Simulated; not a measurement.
# GeHTeOCl: results and run times by method

GeHTeOCl (SMILES [Cl][Ge]1=[TeH][O]1) has 5 atoms, and is taken here as neutral and with spin multiplicity 1. A run at the r²SCAN-D4/def2-SVP level (95 basis functions) finished in 5.1 s, on 1 thread of an Intel Xeon at 2.5 GHz (Skylake/Cascade Lake). Every run below took under ten seconds.

Neighbour distances include: Ge–Te 2.80 Å, Te–O 1.97 Å, Ge–Cl 2.16 Å, Ge–O 1.88 Å. Single points, computed with an electronic-structure code. Hardware for each run: 1 thread of an Intel Xeon at 2.5 GHz (Skylake/Cascade Lake).

| Method | Basis | Energy (hartree) | Wall time | Notes |
| --- | --- | --- | --- | --- |
| r²SCAN-D4 | def2-SVP (95 functions) | −2880.65270 | 5.1 s | no search from other starts; core potential |
| HF | STO-3G (60 functions) | −9127.91063 | 2.6 s |  |

No cost ratio is given, since the runs differ in settings.

The r²SCAN-D4/def2-SVP run was launched with `dft run input.yaml --threads 1 --pin off --max-ram 2610MiB --events-out events.jsonl --progress --plain --runs-dir runs`.

Times are wall-clock times, each measured once on a host shared with other jobs, which makes it rough. The times of the program are those of a development build of December 2026. Unless noted, its times include a search for a lower state from other starts. The results hold for the settings shown, and need not be converged.
